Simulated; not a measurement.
# What PBE and CCSD(T) cost for CH5SSi

CH5SSi has 8 atoms, and is taken here with a charge of +1 and with spin multiplicity 1. A run at the CCSD(T)/def2-TZVPP level (185 basis functions) took 30 s, on 2 threads of an Arm Neoverse V1. Every run below took under a minute.

Neighbour distances include: Si–S 2.32 Å, C–S 1.62 Å, S–H 1.35 Å, Si–H 1.47 Å. Single points, computed with an electronic-structure code. Settings: def2-TZVPP (185 functions). Each one ran with 2 threads of an Arm Neoverse V1.

| Method | Energy (hartree) | Correlation energy (hartree) | HOMO–LUMO gap (eV) | Wall time | Notes |
| --- | --- | --- | --- | --- | --- |
| PBE-D4 | −728.04096 | – | – | 1.9 s |  |
| r²SCAN-D4 | −728.33467 | – | – | 3.9 s |  |
| B3LYP-D4 | −728.46685 | – | – | 2.2 s |  |
| PBE0-D4 | −728.10242 | – | 4.52 | 2.3 s |  |
| ωB97M-V | −728.33807 | – | – | 8.5 s |  |
| CCSD(T) | −727.40302 | −0.51364 | – | 30 s | 11 frozen orbitals |

At the same numerical settings on the same kind of machine, r²SCAN-D4 took about 2.1 times as long as PBE-D4, ωB97M-V about 4.6 times and CCSD(T) about 16 times.

The CCSD(T) run was launched with `dft run in.yaml --threads 2 --pin off --events-out ev --progress --plain --max-ram 4352MiB`.

Times are wall-clock times, each measured once on a shared host, where other jobs can slow it. The times of the program are those of a development build of December 2026. Unless noted, its times include a search for a lower state from other starts. The results hold for the settings shown, and need not be converged.
